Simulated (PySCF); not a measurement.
# How long does PBE0 take for C6H12Se?

C6H12Se (SMILES C=C([Se]C)C(C)C) has 19 atoms, and is taken here as neutral and with spin multiplicity 1. An NMR calculation at the PBE0/pcSseg-1 level (203 basis functions) took 33 s in PySCF, on 1 thread of an Arm Neoverse V1.

Neighbour distances: C–Se 1.91 to 1.93 Å, C–C 1.34 to 1.53 Å, C–H 1.09 to 1.11 Å. TDDFT calculation with polarisability, computed with PySCF 2.14.0 (with in-house routines). Settings: def2-SVPD (257 functions); density fitting; continuum solvent, methanol. CAM-B3LYP (6 singlets) took 66 s on 1 thread of an Arm Neoverse V1. Result: lowest singlet excitation 4.90 eV, HOMO–LUMO gap 8.25 eV.

The geometry is the same as above. NMR calculation, run with PySCF 2.14.0 (with in-house routines). Settings: pcSseg-1 (203 functions); density fitting; continuum solvent, tetrahydrofuran. PBE0 took 33 s on 1 thread of an Arm Neoverse V1. Result: mean C shielding 121.3 ppm, mean H shielding 29.09 ppm, HOMO–LUMO gap 6.35 eV.

Each time is the wall time of a single run on a shared host, where other jobs can slow it. The results hold for the settings shown, and need not be converged.
